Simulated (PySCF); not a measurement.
# C8H6FN: results and run times by method

C8H6FN (SMILES N#CC12C3CC4(F)C(C31)C42) has 16 atoms, and is taken here as neutral and with spin multiplicity 1. An NMR calculation at the PBE0/6-31++G** level (216 basis functions) took 38 s in PySCF, on 1 thread of an Arm Neoverse V1. Every run below took under a minute.

Neighbour distances: C–F 1.35 Å, C–N 1.15 Å, C–C 1.40 to 1.54 Å, C–H 1.07 to 1.09 Å. NMR calculations with field gradients, computed with PySCF 2.14.0 (with in-house routines). Settings: density fitting. Hardware for each run: 1 thread of an Arm Neoverse V1.

| Method | Basis | Mean C shielding (ppm) | Mean H shielding (ppm) | HOMO–LUMO gap (eV) | Wall time |
| --- | --- | --- | --- | --- | --- |
| BLYP | pcSseg-0 (102 functions) | 136.6 | 31.07 | 5.72 | 15 s |
| PBE0 | 6-31++G** (216 functions) | 153.2 | 29.52 | 7.20 | 38 s |

No ratio is drawn from the two times, since the runs differ in settings.

Each time is the wall time of a single run on a host shared with other jobs, which makes it rough. Results belong to these settings; their convergence is not shown here.
